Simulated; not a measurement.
# How long does HSE06 take for W2Se4?

The system is a sheet of composition W2Se4. A run at the HSE06 level (6 atoms, 6×6×1 k mesh) finished in 3.9 min, on 8 threads of an AMD EPYC 9R45 (Zen 5). Every run below took under five minutes.

Cell: 6 atoms, edges of 3.282, 3.282 and 43.460 Å, angles of 90°, 90° and 120°. Single points with analysis of states, computed with an electronic-structure code.

| Method | Basis | k mesh | Gap (eV) | Wall time | Hardware | Notes |
| --- | --- | --- | --- | --- | --- | --- |
| PBE | PAW, 420 eV | 9×9×1 | 1.38 | 1.7 s | 8 threads, Intel Xeon 6975P-C (Granite Rapids) | no spin polarisation |
| r²SCAN+SOC | fully relativistic PAW, 500 eV | 9×9×1 | 1.40 | 25 s | 8 threads, Intel Xeon 6975P-C (Granite Rapids) | noncollinear spin |
| HSE06 | PAW, 420 eV | 6×6×1 | 1.80 | 3.9 min | 8 threads, AMD EPYC 9R45 (Zen 5) | no spin polarisation |

No ratio to PBE is drawn for r²SCAN+SOC or HSE06, since the runs differ in hardware or settings.

The HSE06 run was launched with `dft run input.yaml --threads 8 --pin off --max-ram 32768MiB --backend cpu --events-out ev --progress --plain --runs-dir out`.

Each time is the wall time of a single run on a host shared with other jobs, which makes it rough. The program was a development build of December 2026, and later builds may differ in speed. With spin, its times can include a search for a lower state. Gaps are read on the k mesh, which can miss the band edges. Results belong to these settings; their convergence is not shown here.
